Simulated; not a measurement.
# Sr2NiO4: results and run times by method

The system is a crystal of composition Sr2NiO4. A run at the r²SCAN level (7 atoms, 12×12×12 k mesh) needed 5.2 min, on 2 threads of an Intel Xeon at 2.5 GHz (Skylake/Cascade Lake).

Cell: 7 atoms, space group I4/mmm, edges of 6.797 Å, angles of 146.5°, 146.5° and 48°, 13.58 Å³ per atom. Single points with forces, stress, bands on a path and populations, computed with an electronic-structure code. Settings: a 12×12×12 k mesh; spin-polarised. Hardware for each run: 2 threads of an Intel Xeon at 2.5 GHz (Skylake/Cascade Lake).
- PBE+U (plane waves to 420 eV with PAW; U = 6.2 eV on Ni; also fields on a grid): 4.0 min; no gap, pressure 0.0 GPa, largest force 0.001 eV/Å, net moment 0.00 μB
- r²SCAN (plane waves to 500 eV with PAW): 5.2 min; no gap, pressure −7.7 GPa, largest force 0.809 eV/Å, net moment 0.85 μB

No ratio is drawn from the two times, since the runs differ in settings.

The r²SCAN run was launched with `dft run input.yaml --threads 2 --pin off --max-ram 5120MiB --backend cpu --events-out ev --progress --plain --runs-dir out`.

Each time is the wall time of a single run on a host shared with other jobs, which makes it rough. The times of the program are those of a development build of December 2026. With spin, its times can include a search for a lower state. Some runs may not have reached the lowest state. The results hold for the settings shown, and need not be converged.
